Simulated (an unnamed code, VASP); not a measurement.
# What r²SCAN cost for Pb5

The system is an interface cell of composition Pb5. A relaxation of the atoms and part of the cell at the r²SCAN level (5 atoms, 15×15×6 k mesh) needed 1.8 min in the unnamed code, on 4 threads of an Arm Neoverse V1.

Starting cell: 5 atoms, edges of 3.533, 3.533 and 14.423 Å, angles of 90°, 90° and 120°. Relaxation of the atoms and part of the cell, run with the unnamed code. Settings: plane waves to 500 eV with PAW (an earlier set); a 15×15×6 k mesh; no spin polarisation. r²SCAN took 1.8 min on 4 threads of an Arm Neoverse V1. Result: no gap.

Another structure of this composition: 5 atoms, edges of 3.565, 3.565 and 14.525 Å, angles of 90°, 90° and 120°. Single point with forces and stress, run with VASP 6.6.1. Settings: plane waves to 400 eV with PAW (Pb_d); a 15×15×6 k mesh; no spin polarisation; PBE. Result: no gap.

The r²SCAN run was launched with `dft run input.yaml --threads 4 --pin off --max-ram 10240MiB --backend cpu --events-out ev --progress --plain --runs-dir out`.

Each time is the wall time of a single run on a host shared with other jobs, which makes it rough. The unnamed code was a development build of December 2026, and later builds may differ in speed. Results belong to these settings; their convergence is not shown here.
